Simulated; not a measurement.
# How long does HSE06 take for La16CO23?

The system is a supercell of composition La16CO23. A run at the HSE06 level (40 atoms, 1×1×1 shifted k mesh) needed 6.2 min, on 8 threads of an Arm Neoverse V2, building on an earlier run. Every run below took under ten minutes.

Cell: 40 atoms, edges of 7.881, 7.881 and 12.376 Å, angles of 90°, 90° and 120°, 16.64 Å³ per atom. Single points with forces, computed with an electronic-structure code. Settings: a 1×1×1 shifted k mesh; spin-polarised; total moment held. Hardware for each run: 8 threads of an Arm Neoverse V2.

| Method | Basis | Gap (eV) | Largest force (eV/Å) | Net moment (μB) | Wall time | Notes |
| --- | --- | --- | --- | --- | --- | --- |
| PBE | PAW (an earlier set), 550 eV | 0.55 | 0.027 | 2.00 | 29 s |  |
| r²SCAN | PAW (an earlier set), 500 eV | 1.01 | 0.078 | 2.00 | 33 s |  |
| HSE06 | PAW (an earlier set), 420 eV | 1.84 | 0.225 | 2.00 | 6.2 min | started from an earlier run; also populations, field gradients and analysis of states |

No ratio to PBE is drawn for r²SCAN or HSE06, since the runs differ in settings.

The HSE06 run was launched with `dft run input.yaml --threads 8 --pin off --max-ram 19783MiB --backend cpu --events-out ev --progress --plain --runs-dir out`.

Each time is the wall time of a single run on a shared host, where other jobs can slow it. The program was a development build of December 2026, and later builds may differ in speed. With spin, its times can include a search for a lower state. Gaps lie between the cell's highest filled and lowest empty level on the k mesh. The 1×1×1 mesh is coarse, and a denser one would cost more. The results hold for the settings shown, and need not be converged.
